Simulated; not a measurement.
# OsCu4 at 10 levels of theory: results, times and hardware

OsCu4 has 5 atoms, and is taken here as neutral and with spin multiplicity 1. A run at the CCSD(T)/def2-SVP level (156 basis functions) took 3.2 min, on 4 threads of an Arm Neoverse V2, building on an earlier run. Every run below took under five minutes.

Neighbour distances: Os–Cu 2.39 to 2.45 Å, Cu–Cu 2.39 to 2.46 Å. Single points, run with an electronic-structure code. Settings: core potential. Each one ran with 4 threads of an Arm Neoverse V2.

| Method | Basis | Energy (hartree) | Correlation energy (hartree) | HOMO–LUMO gap (eV) | Dipole (D) | Wall time | Notes |
| --- | --- | --- | --- | --- | --- | --- | --- |
| BLYP-D4 | def2-TZVP (220 functions) | −6653.21427 | – | 0.21 | – | 6.0 s | no search from other starts; started from an earlier run |
| PBE-D4 | def2-TZVP (220 functions) | −6651.90240 | – | 0.21 | 0.91 | 6.5 s | no search from other starts; started from an earlier run; also forces |
| r²SCAN-D4 | def2-TZVP (220 functions) | −6652.78101 | – | 0.54 | – | 13 s | no search from other starts; started from an earlier run |
| LC-ωPBE | def2-TZVP (220 functions) | −6651.87872 | – | 6.69 | – | 20 s | no search from other starts; started from an earlier run |
| PBE0-D4 | def2-TZVP (220 functions) | −6651.77883 | – | 2.25 | – | 15 s | no search from other starts; started from an earlier run |
| ωB97M-V | def2-SVP (156 functions) | −6651.30342 | – | – | 1.63 | 62 s | also forces |
| B2PLYP | def2-SVPD (171 functions) | −6650.39261 | – | – | – | 19 s | 20 frozen orbitals; no search from other starts |
| MP2 | def2-TZVP (220 functions) | −6647.70264 | −2.24753 | – | – | 71 s | 36 frozen orbitals; no search from other starts; started from an earlier run |
| RPA@PBE | def2-TZVP (220 functions) | −6648.01930 | −2.82192 | – | – | 73 s | 36 frozen orbitals; no search from other starts; started from an earlier run |
| CCSD(T) | def2-SVP (156 functions) | −6646.14231 | −1.62010 | – | – | 3.2 min | 36 frozen orbitals; no search from other starts; started from an earlier run |

No ratio to PBE-D4/def2-TZVP is drawn for the higher levels, since the runs differ in settings. The T1 diagnostic reaches 0.066, so coupled cluster is less dependable here than usual.

The CCSD(T)/def2-SVP run was launched with `dft run in.yaml --threads 4 --pin off --events-out ev --progress --plain --max-ram 8704MiB`.

Each time is the wall time of a single run on a shared host, where other jobs can slow it. The program was a development build of December 2026, and later builds may differ in speed. Unless noted, its times include a search for a lower state from other starts. The results hold for the settings shown, and need not be converged.
